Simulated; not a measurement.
# Timings for Si2H4OCl2: BLYP, CCSD(T) and more

Si2H4OCl2 (SMILES O[SiH](Cl)[SiH2]Cl) has 9 atoms, and is taken here as neutral and with spin multiplicity 1. A run at the CCSD(T)/def2-TZVPP level (255 basis functions) needed 2.0 min, on 4 threads of an Arm Neoverse V2.

Neighbour distances include: Si–Cl 2.06 to 2.07 Å, Si–Si 2.35 Å, Si–O 1.64 Å, Si–H 1.48 Å. Single points, computed with an electronic-structure code. Each run used 4 threads of an Arm Neoverse V2.

| Method | Basis | Energy (hartree) | Correlation energy (hartree) | HOMO–LUMO gap (eV) | Dipole (D) | Wall time | Notes |
| --- | --- | --- | --- | --- | --- | --- | --- |
| BLYP-D4 | def2-TZVPP (255 functions) | −1577.23702 | – | 4.99 | – | 2.2 s |  |
| revPBE-D4 | def2-TZVPP (255 functions) | −1576.95297 | – | 4.99 | – | 2.2 s |  |
| B97M-V | def2-TZVPP (255 functions) | −1576.84042 | – | 5.47 | – | 11 s |  |
| r²SCAN-D4 | def2-TZVPP (255 functions) | −1577.10283 | – | 5.50 | 1.13 | 5.5 s | also forces |
| BHLYP-D4 | def2-TZVPP (255 functions) | −1577.22789 | – | 9.07 | – | 3.8 s |  |
| HSE06-D4 | def2-TZVPP (255 functions) | −1576.59777 | – | 6.22 | – | 4.0 s |  |
| PBE0-D4 | def2-TZVPP (255 functions) | −1576.63021 | – | 6.99 | – | 3.7 s |  |
| PBE-QIDH | def2-TZVPP (255 functions) | −1576.27783 | – | – | – | 5.5 s | 21 frozen orbitals |
| MP2 | def2-QZVPP (457 functions) | −1575.28054 | −0.93528 | – | – | 17 s | 21 frozen orbitals |
| RPA@PBE | def2-TZVPP (255 functions) | −1575.66211 | −1.43457 | – | – | 4.9 s | 21 frozen orbitals |
| CCSD(T) | def2-TZVPP (255 functions) | −1575.25045 | −0.95261 | – | – | 2.0 min | 21 frozen orbitals |

With matching settings and hardware, PBE-QIDH/def2-TZVPP took about 2.5 times as long as BLYP-D4/def2-TZVPP, RPA@PBE/def2-TZVPP about 2.2 times and CCSD(T)/def2-TZVPP about 53 times. No ratio to BLYP-D4/def2-TZVPP is drawn for r²SCAN-D4/def2-TZVPP or MP2/def2-QZVPP, since the runs differ in settings.

The CCSD(T)/def2-TZVPP run was launched with `dft run in.yaml --threads 4 --pin off --events-out ev --progress --plain --max-ram 10444MiB`.

Each time is the wall time of a single run on a shared host, where other jobs can slow it. The program was a development build of December 2026, and later builds may differ in speed. Unless noted, its times include a search for a lower state from other starts. The results hold for the settings shown, and need not be converged.
